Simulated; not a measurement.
# The cost of calculations on VPb3PO8

The system is a crystal of composition VPb3PO8. A run at the r²SCAN level (13 atoms, 5×5×5 k mesh) needed 89 s, on 1 thread of an Arm Neoverse V2. Every run below took under five minutes.

Cell: 13 atoms, space group R3m, edges of 7.636 Å, angles of 43.5°, 14.74 Å³ per atom. Single points with forces, stress, populations and field gradients, computed with an electronic-structure code. Settings: a 5×5×5 k mesh; no spin polarisation. Hardware for each run: 1 thread of an Arm Neoverse V2.
- PBE (plane waves to 420 eV with PAW): 35 s; gap 3.00 eV, pressure −1.3 GPa, largest force 0.914 eV/Å
- r²SCAN (plane waves to 500 eV with PAW): 89 s; gap 3.35 eV, pressure −5.6 GPa, largest force 1.161 eV/Å

No cost ratio is given, since the runs differ in settings. The forces show that the atoms are well away from equilibrium.

The r²SCAN run was launched with `dft run input.yaml --threads 1 --pin off --max-ram 2560MiB --backend cpu --events-out ev --progress --plain --runs-dir out`.

Times are wall-clock times, each measured once on a host shared with other jobs, which makes it rough. The program was a development build of December 2026, and later builds may differ in speed. Gaps are read on the k mesh, which can miss the band edges. The results hold for the settings shown, and need not be converged.
